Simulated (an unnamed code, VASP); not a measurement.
# The cost of calculations on ZrPdSe3

The system is a crystal of composition ZrPdSe3. A relaxation of cell and atoms at the r²SCAN+rVV10 level (5 atoms, 8×8×8 k mesh) needed 3.2 min in the unnamed code, on 2 threads of an AMD EPYC 7R13 (Zen 3).

Starting cell: 5 atoms, space group R3m, edges of 9.685 Å, angles of 21.9°, 22.13 Å³ per atom. Relaxation of cell and atoms, computed with the unnamed code. Further output: fields on a grid. Settings: plane waves to 500 eV with PAW; an 8×8×8 k mesh; no spin polarisation. r²SCAN+rVV10 took 3.2 min on 2 threads of an AMD EPYC 7R13 (Zen 3). Result: relaxed volume 23.41 Å³/atom, no gap.

Starting cell: 5 atoms, space group R3m, edges of 4.989 Å, angles of 89.8°, 24.83 Å³ per atom. Relaxation of cell and atoms, run with VASP 6.6.1. Settings: plane waves to 500 eV with PAW (Pd, Se, Zr_sv); a 4×4×4 k mesh; no spin polarisation; PBEsol. Result: relaxed volume 25.87 Å³/atom, no gap.

The r²SCAN+rVV10 run was launched with `dft run input.yaml --threads 2 --pin off --max-ram 20275MiB --backend cpu --events-out ev --progress --plain --runs-dir out`.

Each time is the wall time of a single run on a shared host, where other jobs can slow it. The unnamed code was a development build of December 2026, and later builds may differ in speed. The results hold for the settings shown, and need not be converged.
